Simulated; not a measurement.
# The cost of calculations on AgSnNH4Cl

AgSnNH4Cl (SMILES [NH3+][SnH]([Cl])[Ag]) has 8 atoms, and is taken here with a charge of +1 and with spin multiplicity 3, which need not be its ground state. A run at the PBE0/def2-TZVPD level (215 basis functions) needed 16 s, on 2 threads of an Arm Neoverse V2.

Neighbour distances include: Ag–Sn 2.63 Å, Sn–Cl 2.35 Å, Sn–N 2.30 Å, Sn–H 1.71 Å. Single point, run with an electronic-structure code. Settings: def2-TZVPD (215 functions); unrestricted; core potential. PBE0 took 16 s on 2 threads of an Arm Neoverse V2. Result: energy −878.21143 hartree.

Another geometry was used too. Neighbour distances include: Ag–Sn 2.78 Å, Sn–Cl 2.28 Å, Sn–N 2.44 Å, Sn–H 1.75 Å. Single point, computed with an electronic-structure code. Settings: def2-SVP (109 functions); unrestricted; no search from other starts; core potential. r²SCAN-D4 took 4.2 s on 2 threads of an Arm Neoverse V2. Result: energy −878.23628 hartree.

The PBE0/def2-TZVPD run was launched with `dft run input.yaml --threads 2 --pin off --max-ram 4350MiB --events-out events.jsonl --progress --plain --runs-dir runs`.

Times are wall-clock times, each measured once on a host shared with other jobs, which makes it rough. The program was a development build of December 2026, and later builds may differ in speed. Unless noted, its times include a search for a lower state from other starts. Results belong to these settings; their convergence is not shown here.
